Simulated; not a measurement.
# C2H8B2Ca at 2 levels of theory: results, times and hardware

C2H8B2Ca has 13 atoms, and is taken here as neutral and with spin multiplicity 1. A run at the r²SCAN-D4/def2-SVP level (120 basis functions) needed 3.6 s, on 2 threads of an Arm Neoverse V2. Every run below took under ten seconds.

Neighbour distances include: Ca–C 3.14 Å, Ca–B 2.29 to 2.34 Å, C–C 1.53 Å, B–C 1.62 Å. Single points, computed with an electronic-structure code. Each run used 2 threads of an Arm Neoverse V2.

| Method | Basis | Energy (hartree) | Wall time | Notes |
| --- | --- | --- | --- | --- |
| r²SCAN-D4 | def2-SVP (120 functions) | −807.93876 | 3.6 s | no search from other starts |
| HF | STO-3G (41 functions) | −798.08404 | 0.18 s |  |

No cost ratio is given, since the runs differ in settings.

The r²SCAN-D4/def2-SVP run was launched with `dft run input.yaml --threads 2 --pin off --max-ram 4350MiB --events-out events.jsonl --progress --plain --runs-dir runs`.

Each time is the wall time of a single run on a shared host, where other jobs can slow it. The program was a development build of December 2026, and later builds may differ in speed. Unless noted, its times include a search for a lower state from other starts. The results hold for the settings shown, and need not be converged.
